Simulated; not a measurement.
# Timings for TiCo3: PBE and r²SCAN

The system is a crystal of composition TiCo3. A run at the r²SCAN level (4 atoms, 12×12×12 k mesh) finished in 23 s, on 1 thread of an AMD EPYC 7R43 (Zen 3). Every run below took under five minutes.

Cell: 4 atoms, space group Fm-3m, edges of 4.088 Å, angles of 60°, 12.08 Å³ per atom. Single points with forces and stress, computed with an electronic-structure code. Settings: a 12×12×12 k mesh; no spin polarisation. Each run used 1 thread of an AMD EPYC 7R43 (Zen 3).

| Method | Basis | Gap (eV) | Pressure (GPa) | Wall time |
| --- | --- | --- | --- | --- |
| PBE | PAW, 420 eV | none | −6.2 | 7.3 s |
| r²SCAN | PAW, 500 eV | none | −12.3 | 23 s |

No ratio is drawn from the two times, since the runs differ in settings.

Starting cell: 4 atoms, space group Fm-3m, edges of 4.131 Å, angles of 60°, 12.47 Å³ per atom. Relaxation of cell and atoms, run with an electronic-structure code. Further output: populations. Settings: plane waves to 500 eV with PAW; a 6×6×6 k mesh; spin-polarised. r²SCAN took 1.8 min on 1 thread of an Arm Neoverse N1. Result: relaxed volume 12.07 Å³/atom, no gap, net moment 4.39 μB.

The r²SCAN (single point) run was launched with `dft run input.yaml --threads 1 --pin off --max-ram 2560MiB --backend cpu --events-out ev --progress --plain --runs-dir out`.

Times are wall-clock times, each measured once on a shared host, where other jobs can slow it. The times of the program are those of a development build of December 2026. Some runs may not have reached the lowest state. Results belong to these settings; their convergence is not shown here.
